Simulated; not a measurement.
# Timings for C2H4FMg: HF and r²SCAN

C2H4FMg has 8 atoms, and is taken here with a charge of +1 and with spin multiplicity 1. A run at the r²SCAN-D4/def2-SVP level (80 basis functions) finished in 3.6 s, on 1 thread of an Intel Xeon at 2.5 GHz (Skylake/Cascade Lake).

Neighbour distances include: Mg–F 1.95 Å, Mg–C 2.60 Å, C–F 1.39 Å, C–C 1.31 Å. Single points, run with an electronic-structure code. Hardware for each run: 1 thread of an Intel Xeon at 2.5 GHz (Skylake/Cascade Lake).
- r²SCAN-D4 (def2-SVP, 80 functions; no search from other starts): 3.6 s; energy −377.90461 hartree
- HF (STO-3G, 28 functions): 0.56 s; energy −372.12360 hartree

No cost ratio is given, since the runs differ in settings.

The r²SCAN-D4/def2-SVP run was launched with `dft run input.yaml --threads 1 --pin off --max-ram 2610MiB --events-out events.jsonl --progress --plain --runs-dir runs`.

Each time is the wall time of a single run on a host shared with other jobs, which makes it rough. The times of the program are those of a development build of December 2026. Unless noted, its times include a search for a lower state from other starts. The results hold for the settings shown, and need not be converged.
